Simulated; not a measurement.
# How long does HSE06 take for CoPd?

The system is a crystal of composition CoPd. A relaxation of cell and atoms at the HSE06 level (2 atoms, 6×6×6 k mesh) took 6.6 min, on 2 threads of an Arm Neoverse V1. Every run below took under ten minutes.

Starting cell: 2 atoms, space group R-3m, edges of 4.567 Å, angles of 34.3°, 13.47 Å³ per atom. Relaxations of cell and atoms, run with an electronic-structure code. Settings: spin-polarised.
- LDA (plane waves to 420 eV with PAW; 8×8×8 mesh): 18 s on 2 threads of an Intel Xeon Platinum 8488C (Sapphire Rapids); relaxed volume 12.40 Å³/atom, no gap, net moment 2.25 μB
- PBE (plane waves to 420 eV with PAW; 8×8×8 mesh): 11 s on 2 threads of an Intel Xeon Platinum 8488C (Sapphire Rapids); relaxed volume 13.41 Å³/atom, no gap, net moment 2.25 μB
- r²SCAN (plane waves to 500 eV with PAW; 6×6×6 mesh; also populations): 53 s on 1 thread of an Arm Neoverse V2; relaxed volume 13.14 Å³/atom, no gap, net moment 2.30 μB
- HSE06 (plane waves to 420 eV with PAW; 6×6×6 mesh; also fields on a grid): 6.6 min on 2 threads of an Arm Neoverse V1; relaxed volume 13.97 Å³/atom, no gap, net moment 2.27 μB
- PBE0 (plane waves to 420 eV with PAW; 6×6×6 mesh): 7.8 min on 2 threads of an Arm Neoverse V1; relaxed volume 13.82 Å³/atom, no gap, net moment 2.27 μB

No ratio to PBE is drawn for r²SCAN, HSE06 or PBE0, since the runs differ in hardware and settings.

The HSE06 run was launched with `dft run input.yaml --threads 2 --pin off --max-ram 5632MiB --backend cpu --events-out ev --progress --plain --runs-dir out`.

Times are wall-clock times, each measured once on a host shared with other jobs, which makes it rough. The program was a development build of December 2026, and later builds may differ in speed. With spin, its times can include a search for a lower state. The 6×6×6 mesh is coarse, and a denser one would cost more. Some runs may not have reached the lowest state. The results hold for the settings shown, and need not be converged.
